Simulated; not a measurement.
# What B97M-V and PBE0 cost for MoOCl3F

MoOCl3F has 6 atoms, and is taken here with a charge of −1 and with spin multiplicity 2. A run at the PBE0/def2-TZVPD level (258 basis functions) finished in 19 s, on 2 threads of an Arm Neoverse V2. Every run below took under a minute.

Neighbour distances: Mo–Cl 2.28 Å, Mo–F 1.85 Å, Mo–O 1.63 Å. Single point, run with an electronic-structure code. Settings: def2-TZVPD (258 functions); unrestricted; no search from other starts; core potential. PBE0 took 19 s on 2 threads of an Arm Neoverse V2. Result: energy −1623.70926 hartree.

Another geometry was used too. Neighbour distances: Mo–Cl 2.18 Å, Mo–F 1.77 Å, Mo–O 1.57 Å. The geometry need not be a minimum. Single point with forces, run with an electronic-structure code. Settings: def2-TZVPP (244 functions); restricted open-shell; core potential. B97M-V took 40 s on 4 threads of an Arm Neoverse V1. Result: energy −1623.89996 hartree.

The PBE0/def2-TZVPD run was launched with `dft run input.yaml --threads 2 --pin off --max-ram 5220MiB --events-out events.jsonl --progress --plain --runs-dir runs`.

Times are wall-clock times, each measured once on a host shared with other jobs, which makes it rough. The times of the program are those of a development build of December 2026. Unless noted, its times include a search for a lower state from other starts. The results hold for the settings shown, and need not be converged.
